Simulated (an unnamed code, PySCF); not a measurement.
# The cost of calculations on C4H8Cl2

C4H8Cl2 (SMILES CC(C)C(Cl)Cl) has 14 atoms, and is taken here as neutral and with spin multiplicity 1. A run at the CCSD(T)/def2-SVP level (132 basis functions) finished in 23 s in the unnamed code, on 2 threads of an AMD EPYC 7R43 (Zen 3).

Neighbour distances: C–Cl 1.80 to 1.81 Å, C–C 1.53 Å, C–H 1.11 Å. Single points, computed with the unnamed code. Each run used 2 threads of an AMD EPYC 7R43 (Zen 3).
- MP2 (def2-TZVPP, 320 functions; 14 frozen orbitals): 11 s; energy −1076.29452 hartree, correlation energy −1.08602 hartree
- CCSD(T) (def2-SVP, 132 functions; 14 frozen orbitals): 23 s; energy −1075.67055 hartree, correlation energy −0.94830 hartree

No cost ratio is given, since the runs differ in settings.

Another geometry was used too. Neighbour distances: C–Cl 1.78 Å, C–C 1.53 Å, C–H 1.09 to 1.10 Å. NMR calculation, run with PySCF 2.14.0 (with in-house routines). Settings: 6-31G* (108 functions); density fitting; WP04. Result: mean C shielding 143.4 ppm, mean H shielding 30.80 ppm, HOMO–LUMO gap 7.60 eV.

Another geometry was used too. Neighbour distances: C–Cl 1.78 Å, C–C 1.53 Å, C–H 1.09 Å. Single point, computed with the unnamed code. Settings: def2-SVP (132 functions); no search from other starts. r²SCAN-D4 took 2.5 s on 2 threads of an AMD EPYC 7R43 (Zen 3). Result: energy −1077.08728 hartree, HOMO–LUMO gap 7.03 eV.

The CCSD(T)/def2-SVP run was launched with `dft run input.yaml --threads 2 --pin off --max-ram 5220MiB --events-out events.jsonl --progress --plain --runs-dir runs`.

Each time is the wall time of a single run on a host shared with other jobs, which makes it rough. The unnamed code was a development build of December 2026, and later builds may differ in speed. Unless noted, its times include a search for a lower state from other starts. Results belong to these settings; their convergence is not shown here.
